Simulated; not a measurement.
# Timings for Ge23H30: PBE, PBE0 and more

Ge23H30 has 53 atoms, and is taken here with a charge of −1 and with spin multiplicity 2. A run at the PBE0-D4/def2-SVP level (886 basis functions) needed 31 s, on one NVIDIA H100 GPU and 11 threads of an AMD EPYC 7R13 (Zen 3). Every run below took under a minute.

Neighbour distances: Ge–Ge 2.44 to 2.47 Å, Ge–H 1.56 Å. Single points, computed with an electronic-structure code. Settings: def2-SVP (886 functions); unrestricted; no search from other starts; density fitting. Each one ran with one NVIDIA H100 GPU and 11 threads of an AMD EPYC 7R13 (Zen 3).
- PBE-D4 (started from an earlier run): 18 s; energy −47776.55276 hartree
- BHLYP-D4 (started from an earlier run): 42 s; energy −47783.35767 hartree
- PBE0-D4: 31 s; energy −47777.83883 hartree

No ratio to PBE-D4 is drawn for BHLYP-D4 or PBE0-D4, because of different settings or a start from an earlier run. The highest filled level lies above zero in at least one run, where the extra charge is then held only by the finite basis.

The PBE0-D4 run was launched with `dft run in.yaml --threads 11 --pin off --events-out ev --progress --plain --max-ram 120832MiB --backend cuda --devices 0, --max-vram 75GiB`.

Times are wall-clock times, each measured once on a host shared with other jobs, which makes it rough. The times of the program are those of a development build of December 2026. Results belong to these settings; their convergence is not shown here.
